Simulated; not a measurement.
CH2Al: results and run times by method

CH2Al has 4 atoms, and is taken here with a charge of +1 and with spin multiplicity 1. A run at the CCSDT(Q)/cc-pVTZ level (92 basis functions) needed 21 s, on one NVIDIA H100 GPU and 2 threads of an AMD EPYC 7R13 (Zen 3). Every run below took under a minute.

Neighbour distances: Al–C 1.97 Å, Al–H 1.58 Å. Single points, computed with an electronic-structure code.

Method    Basis                       Energy (hartree)  Correlation energy (hartree)  Wall time  Hardware                                            Notes
PBE       cc-pVTZ (92 functions)      −280.98244        –                             17 s       1 thread, AMD EPYC 7R13 (Zen 3)                     unrestricted
r²SCAN    cc-pVTZ (92 functions)      −281.12519        –                             39 s       1 thread, AMD EPYC 7R13 (Zen 3)                     unrestricted
HF        cc-pVTZ (92 functions)      −280.47062        –                             3.4 s      1 thread, AMD EPYC 7R13 (Zen 3)                     unrestricted
B3LYP     cc-pVTZ (92 functions)      −281.20462        –                             7.0 s      1 thread, AMD EPYC 7R13 (Zen 3)                     unrestricted
PBE0      cc-pVTZ (92 functions)      −281.00735        –                             6.5 s      1 thread, AMD EPYC 7R13 (Zen 3)                     unrestricted
ωB97M-V   cc-pVTZ (92 functions)      −281.13111        –                             25 s       1 thread, AMD EPYC 7R13 (Zen 3)                     unrestricted
B2PLYP    cc-pVTZ (92 functions)      −281.02245        –                             10 s       1 thread, AMD EPYC 7R13 (Zen 3)                     6 frozen orbitals; unrestricted
RPA@PBE   cc-pVTZ (92 functions)      −280.78670        −0.36509                      18 s       1 thread, AMD EPYC 7R13 (Zen 3)                     6 frozen orbitals; unrestricted
CCSD(T)   cc-pVTZ (92 functions)      −280.63741        −0.20673                      4.4 s      1 thread, AMD EPYC 7R13 (Zen 3)                     6 frozen orbitals
CCSD(T)   def2-QZVPP (187 functions)  −280.65302        −0.21532                      57 s       1 thread, Intel Xeon Platinum 8175M (Skylake)       6 frozen orbitals
CCSDT(Q)  cc-pVTZ (92 functions)      −280.63992        −0.20924                      21 s       1 × NVIDIA H100 + 2 threads, AMD EPYC 7R13 (Zen 3)  6 frozen orbitals
CCSDTQ    6-31G (26 functions)        −280.47820        −0.11891                      12 s       1 thread, AMD EPYC 7R13 (Zen 3)                     6 frozen orbitals
full CI   6-31G (26 functions)        −280.47821        –                             15 s       1 × NVIDIA H100 + 2 threads, AMD EPYC 7R13 (Zen 3)  6 frozen orbitals

No ratio to PBE/cc-pVTZ is drawn for the higher levels, because of different hardware or settings or searches for a lower state. ⟨S²⟩ of the unrestricted determinant reaches 0.94, against 0.00 for a pure spin state. CCSDT(Q)/cc-pVTZ lies 2.51 millihartree below CCSD(T)/cc-pVTZ.

The CCSDT(Q)/cc-pVTZ run was launched with:
    dft run in.yaml --threads 2 --pin off --events-out ev --progress --plain --max-ram 24576MiB --backend cuda --devices 0, --max-vram 18GiB

Times are wall-clock times, each measured once on a host shared with other jobs, which makes it rough. Other jobs may have used the GPU too. The program was a development build of December 2026, and later builds may differ in speed. Unless noted, its times include a search for a lower state from other starts. The results hold for the settings shown, and need not be converged.
